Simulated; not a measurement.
# LiYB4H16 at 2 levels of theory: results, times and hardware

The system is a periodic cell of composition LiYB4H16. A run at the r²SCAN level (22 atoms, 5×5×5 k mesh) finished in 47 s, on 1 thread of an Arm Neoverse V2. Every run below took under a minute.

Cell: 22 atoms, space group P-42m, edges of 6.279, 6.279 and 6.333 Å, angles of 90°, 11.35 Å³ per atom. Single points with forces, stress, populations, fields on a grid and field gradients, run with an electronic-structure code. Settings: a 5×5×5 k mesh; no spin polarisation. Each run used 1 thread of an Arm Neoverse V2.
- PBE (plane waves to 420 eV with PAW): 25 s; gap 5.73 eV, pressure −0.3 GPa, largest force 0.161 eV/Å
- r²SCAN (plane waves to 500 eV with PAW): 47 s; gap 6.24 eV, pressure −1.1 GPa, largest force 0.199 eV/Å

No cost ratio is given, since the runs differ in settings.

The r²SCAN run was launched with `dft run input.yaml --threads 1 --pin off --max-ram 2560MiB --backend cpu --events-out ev --progress --plain --runs-dir out`.

Each time is the wall time of a single run on a shared host, where other jobs can slow it. The program was a development build of December 2026, and later builds may differ in speed. Gaps are read on the k mesh, which can miss the band edges. Results belong to these settings; their convergence is not shown here.
